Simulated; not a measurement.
What PBE and CCSD(T) cost for CH4NS

CH4NS (SMILES [NH]CS) has 7 atoms, and is taken here as neutral and with spin multiplicity 2. A run at the CCSD(T)/def2-TZVPP level (160 basis functions) finished in 82 s, on 2 threads of an Arm Neoverse V2. Every run below took under five minutes.

Neighbour distances include: C–S 1.81 Å, C–N 1.42 Å, S–H 1.34 Å, N–H 1.03 Å. Single points, computed with an electronic-structure code. Settings: def2-TZVPP (160 functions); unrestricted. Each run used 2 threads of an Arm Neoverse V2.

Method     Energy (hartree)  Correlation energy (hartree)  Wall time  Notes
PBE-D4     −493.14234        –                             3.1 s
r²SCAN-D4  −493.35096        –                             6.0 s
B3LYP-D4   −493.45927        –                             4.1 s
PBE0-D4    −493.18355        –                             3.6 s
ωB97M-V    −493.36138        –                             11 s
CCSD(T)    −492.76163        −0.58818                      82 s       7 frozen orbitals

No ratio to PBE-D4 is drawn for the higher levels, because of different settings or searches for a lower state.

The CCSD(T) run was launched with:
    dft run in.yaml --threads 2 --pin off --events-out ev --progress --plain --max-ram 4352MiB

Times are wall-clock times, each measured once on a shared host, where other jobs can slow it. The times of the program are those of a development build of December 2026. Unless noted, its times include a search for a lower state from other starts. Results belong to these settings; their convergence is not shown here.
